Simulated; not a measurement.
CH9AlAsN: results and run times by method

CH9AlAsN has 13 atoms, and is taken here as neutral and with spin multiplicity 1. A run at the CCSD(T)/def2-TZVPP level (278 basis functions) finished in 1.7 min, on 8 threads of an AMD EPYC 7B13 (Zen 3).

Neighbour distances include: Al–As 2.75 Å, Al–N 1.77 Å, Al–C 1.94 Å, As–H 1.52 to 1.53 Å. The geometry comes from a search for a transition state. Single points, computed with an electronic-structure code. Hardware for each run: 8 threads of an AMD EPYC 7B13 (Zen 3).

Method     Basis                       Energy (hartree)  Correlation energy (hartree)  HOMO–LUMO gap (eV)  Wall time  Notes
LDA        def2-TZVPP (278 functions)  −2571.39339       –                             –                   0.95 s
PBE-D4     def2-TZVPP (278 functions)  −2576.01552       –                             –                   1.3 s
B97M-V     def2-TZVPP (278 functions)  −2576.13651       –                             –                   4.5 s
r²SCAN-D4  def2-TZVPP (278 functions)  −2576.52539       –                             –                   2.4 s
HF         STO-3G (46 functions)       −2544.58695       –                             –                   0.15 s
B3LYP-D4   def2-TZVPP (278 functions)  −2576.70491       –                             –                   2.1 s
PBE0-D4    def2-TZVPP (278 functions)  −2576.11495       –                             6.20                2.1 s
ωB97M-V    def2-TZVPP (278 functions)  −2576.39833       –                             –                   4.7 s
B2PLYP     def2-TZVPP (278 functions)  −2576.02844       –                             –                   3.4 s      16 frozen orbitals
MP2        def2-QZVPP (543 functions)  −2574.85798       −1.11729                      –                   15 s       16 frozen orbitals
RPA@PBE    def2-TZVPP (278 functions)  −2574.95671       −1.33134                      –                   3.8 s      16 frozen orbitals
CCSD(T)    def2-TZVPP (278 functions)  −2574.55860       −0.87593                      –                   1.7 min    16 frozen orbitals

At the same numerical settings on the same kind of machine, B2PLYP/def2-TZVPP took about 2.6 times as long as PBE-D4/def2-TZVPP, RPA@PBE/def2-TZVPP about 2.9 times and CCSD(T)/def2-TZVPP about 79 times. No ratio to PBE-D4/def2-TZVPP is drawn for MP2/def2-QZVPP, since the runs differ in settings.

The CCSD(T)/def2-TZVPP run was launched with:
    dft run in.yaml --threads 8 --pin off --events-out ev --progress --plain --max-ram 19148MiB

Times are wall-clock times, each measured once on a host shared with other jobs, which makes it rough. The program was a development build of December 2026, and later builds may differ in speed. Unless noted, its times include a search for a lower state from other starts. Results belong to these settings; their convergence is not shown here.
